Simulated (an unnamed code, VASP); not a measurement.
How long does r²SCAN take for InF?

The system is a crystal of composition InF. A run at the r²SCAN level (2 atoms, 14×14×14 k mesh) took 21 s in the unnamed code, on 1 thread of an Arm Neoverse N1.

Cell: 2 atoms, space group Fm-3m, edges of 3.946 Å, angles of 60°, 21.73 Å³ per atom. Single points with forces, stress and bands on a path, computed with the unnamed code. Settings: a 14×14×14 k mesh; no spin polarisation. Each run used 1 thread of an Arm Neoverse N1.

Method  Basis              Gap (eV)  Pressure (GPa)  Wall time  Notes
LDA     all-electron LAPW  1.05      −4.8            41 s
PBEsol  all-electron LAPW  1.01      −2.7            39 s
r²SCAN  PAW, 500 eV        1.33      −1.8            21 s       also fields on a grid and field gradients

No ratio to LDA is drawn for r²SCAN, since the runs differ in settings.

Starting cell: 2 atoms, space group Fm-3m, edges of 3.489 Å, angles of 60°, 15.01 Å³ per atom. Relaxations of cell and atoms, run with VASP 6.6.1. Settings: plane waves to 600 eV with PAW (F, In_d); a 9×9×9 k mesh; no spin polarisation.

Method  Relaxed volume (Å³/atom)  Gap (eV)
PBEsol  19.85                     1.12
r²SCAN  20.49                     1.53

The cell relaxes to 20.49 Å³ per atom with r²SCAN, against 19.85 with PBEsol.

The r²SCAN (unnamed code) run was launched with:
    dft run input.yaml --threads 1 --pin off --max-ram 2048MiB --backend cpu --events-out ev --progress --plain --runs-dir out

Times are wall-clock times, each measured once on a host shared with other jobs, which makes it rough. The times of the unnamed code are those of a development build of December 2026. Gaps are read on the k mesh, which can miss the band edges. The results hold for the settings shown, and need not be converged.
